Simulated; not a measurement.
# C3H5FOSi: results and run times by method

C3H5FOSi (SMILES O[SiH]1CC=C1F) has 11 atoms, and is taken here as neutral and with spin multiplicity 1. A run at the CCSD(T)/def2-TZVPP level (267 basis functions) needed 4.4 min, on 4 threads of an Arm Neoverse V1.

Neighbour distances include: Si–O 1.64 Å, Si–C 1.86 to 1.89 Å, C–F 1.33 Å, C–C 1.34 to 1.52 Å. Single points, run with an electronic-structure code. Hardware for each run: 4 threads of an Arm Neoverse V1.

| Method | Basis | Energy (hartree) | Correlation energy (hartree) | HOMO–LUMO gap (eV) | Dipole (D) | Wall time | Notes |
| --- | --- | --- | --- | --- | --- | --- | --- |
| PBE-D4 | def2-TZVPP (267 functions) | −581.55916 | – | 5.01 | 1.83 | 3.0 s | also forces |
| r²SCAN-D4 | def2-TZVPP (267 functions) | −581.85581 | – | 5.47 | 1.90 | 6.0 s | also forces |
| PBE0-D4 | def2-TZVPP (267 functions) | −581.59718 | – | 7.17 | – | 3.5 s |  |
| ωB97M-V | def2-TZVPP (267 functions) | −581.91372 | – | 11.31 | 1.92 | 14 s | also forces |
| ωB97X-V | def2-TZVPP (267 functions) | −581.88928 | – | 11.63 | – | 9.0 s |  |
| B2PLYP | def2-TZVPP (267 functions) | −581.70083 | – | – | – | 7.0 s | 10 frozen orbitals |
| MP2 | def2-QZVPP (505 functions) | −581.07639 | −1.16393 | – | – | 38 s | 10 frozen orbitals |
| CCSD(T) | def2-TZVPP (267 functions) | −581.04638 | −1.15618 | – | – | 4.4 min | 10 frozen orbitals |

With matching settings and hardware, r²SCAN-D4/def2-TZVPP took about 2.0 times as long as PBE-D4/def2-TZVPP, and ωB97M-V/def2-TZVPP about 4.5 times. No ratio to PBE-D4/def2-TZVPP is drawn for the other higher levels, since the runs differ in settings.

The CCSD(T)/def2-TZVPP run was launched with `dft run in.yaml --threads 4 --pin off --events-out ev --progress --plain --max-ram 10444MiB`.

Each time is the wall time of a single run on a host shared with other jobs, which makes it rough. The program was a development build of December 2026, and later builds may differ in speed. Unless noted, its times include a search for a lower state from other starts. The results hold for the settings shown, and need not be converged.
